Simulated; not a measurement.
The cost of calculations on C8H5NO2Ru

C8H5NO2Ru has 17 atoms, and is taken here with a charge of −1 and with spin multiplicity 2. A run at the PBE0-D4/def2-TZVP level (411 basis functions) finished in 3.1 min, on 4 threads of an Intel Xeon at 2.6 GHz.

Neighbour distances include: Ru–C 1.86 to 2.28 Å, C–O 1.15 Å, C–N 1.17 Å, C–C 1.42 to 1.44 Å. Single points, run with an electronic-structure code. Settings: def2-TZVP (411 functions); unrestricted; no search from other starts; core potential. Each run used 4 threads of an Intel Xeon at 2.6 GHz.

Method     Energy (hartree)  Wall time  Notes
PBE-D4     −607.73864        19 s       started from an earlier run
r²SCAN-D4  −608.05596        70 s       started from an earlier run
PBE0-D4    −607.67884        3.1 min

No ratio to PBE-D4 is drawn for r²SCAN-D4 or PBE0-D4, because of different settings or a start from an earlier run. The highest filled level lies above zero in at least one run, where the extra charge is then held only by the finite basis.

The PBE0-D4 run was launched with:
    dft run in.yaml --threads 4 --pin off --events-out ev --progress --plain --max-ram 6963MiB

Each time is the wall time of a single run on a shared host, where other jobs can slow it. The program was a development build of December 2026, and later builds may differ in speed. Results belong to these settings; their convergence is not shown here.
